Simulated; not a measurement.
# How long does r²SCAN take for WMoO6?

The system is a crystal of composition WMoO6. A run at the r²SCAN level (16 atoms, 6×5×3 k mesh) took 1.7 min, on 1 thread of an Intel Xeon Platinum 8488C (Sapphire Rapids). Every run below took under five minutes.

Cell: 16 atoms, space group P2_1/c, edges of 5.365, 5.425 and 9.322 Å, angles of 90°, 125.1° and 90°, 13.87 Å³ per atom. Single points with forces, stress, populations and field gradients, computed with an electronic-structure code. Settings: a 6×5×3 k mesh; no spin polarisation. Hardware for each run: 1 thread of an Intel Xeon Platinum 8488C (Sapphire Rapids).

| Method | Basis | Gap (eV) | Pressure (GPa) | Largest force (eV/Å) | Wall time | Notes |
| --- | --- | --- | --- | --- | --- | --- |
| PBE | PAW, 420 eV | 0.46 | −6.1 | 0.216 | 52 s |  |
| r²SCAN | PAW, 500 eV | 0.70 | −11.5 | 0.321 | 1.7 min | also fields on a grid |

No cost ratio is given, since the runs differ in settings.

The r²SCAN run was launched with `dft run input.yaml --threads 1 --pin off --max-ram 2560MiB --backend cpu --events-out ev --progress --plain --runs-dir out`.

Each time is the wall time of a single run on a shared host, where other jobs can slow it. The program was a development build of December 2026, and later builds may differ in speed. Gaps are read on the k mesh, which can miss the band edges. The results hold for the settings shown, and need not be converged.
